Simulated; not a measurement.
# What PBE and PBE0 cost for Cu2S2

Cu2S2 has 4 atoms, and is taken here as neutral and with spin multiplicity 5, which need not be its ground state. A run at the PBE0-D4/def2-TZVP level (164 basis functions) took 13 s, on 4 threads of an Arm Neoverse V1, building on an earlier run. Every run below took under a minute.

Neighbour distances: Cu–Cu 2.80 Å, Cu–S 2.21 Å. Single points, computed with an electronic-structure code. Settings: unrestricted; no search from other starts. Hardware for each run: 4 threads of an Arm Neoverse V1.

| Method | Basis | Energy (hartree) | Wall time | Notes |
| --- | --- | --- | --- | --- |
| PBE-D4 | def2-TZVP (164 functions) | −4076.62717 | 5.0 s | started from an earlier run |
| r²SCAN-D4 | def2-TZVP (164 functions) | −4077.36575 | 15 s | started from an earlier run |
| HF | STO-3G (54 functions) | −4027.46614 | 6.5 s |  |
| CAM-B3LYP-D4 | def2-TZVP (164 functions) | −4077.62744 | 31 s | started from an earlier run |
| PBE0-D4 | def2-TZVP (164 functions) | −4076.64671 | 13 s | started from an earlier run |
| r²SCANh-D4 | def2-TZVP (164 functions) | −4077.30442 | 17 s | started from an earlier run |

No ratio to PBE-D4/def2-TZVP is drawn for the higher levels, because of a start from an earlier run. ⟨S²⟩ of the unrestricted determinant reaches 7.01, against 6.00 for a pure spin state.

The PBE0-D4/def2-TZVP run was launched with `dft run in.yaml --threads 4 --pin off --events-out ev --progress --plain --max-ram 4787MiB`.

Each time is the wall time of a single run on a host shared with other jobs, which makes it rough. The program was a development build of December 2026, and later builds may differ in speed. Results belong to these settings; their convergence is not shown here.
